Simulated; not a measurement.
# BGe2H4: results and run times by method

BGe2H4 has 7 atoms, and is taken here as neutral and with spin multiplicity 2. A run at the CCSD(T)/def2-SVP level (98 basis functions) needed 26 s, on 2 threads of an Arm Neoverse V2.

Neighbour distances: Ge–Ge 2.50 Å, B–Ge 2.18 Å, Ge–H 1.79 Å, B–H 1.21 Å. Single points, run with an electronic-structure code. Settings: unrestricted. Each run used 2 threads of an Arm Neoverse V2.

| Method | Basis | Energy (hartree) | Correlation energy (hartree) | Dipole (D) | Wall time | Notes |
| --- | --- | --- | --- | --- | --- | --- |
| PBE0 | def2-TZVPD (181 functions) | −4180.64648 | – | 1.37 | 11 s | also forces |
| MP2 | def2-TZVPP (183 functions) | −4178.27666 | −0.60116 | – | 14 s | 19 frozen orbitals |
| CCSD(T) | def2-SVP (98 functions) | −4177.69377 | −0.57878 | – | 26 s | 19 frozen orbitals |

No ratio to PBE0/def2-TZVPD is drawn for MP2/def2-TZVPP or CCSD(T)/def2-SVP, since the runs differ in settings.

The CCSD(T)/def2-SVP run was launched with `dft run input.yaml --threads 2 --pin off --max-ram 4350MiB --events-out events.jsonl --progress --plain --runs-dir runs`.

Times are wall-clock times, each measured once on a host shared with other jobs, which makes it rough. The program was a development build of December 2026, and later builds may differ in speed. Unless noted, its times include a search for a lower state from other starts. Results belong to these settings; their convergence is not shown here.
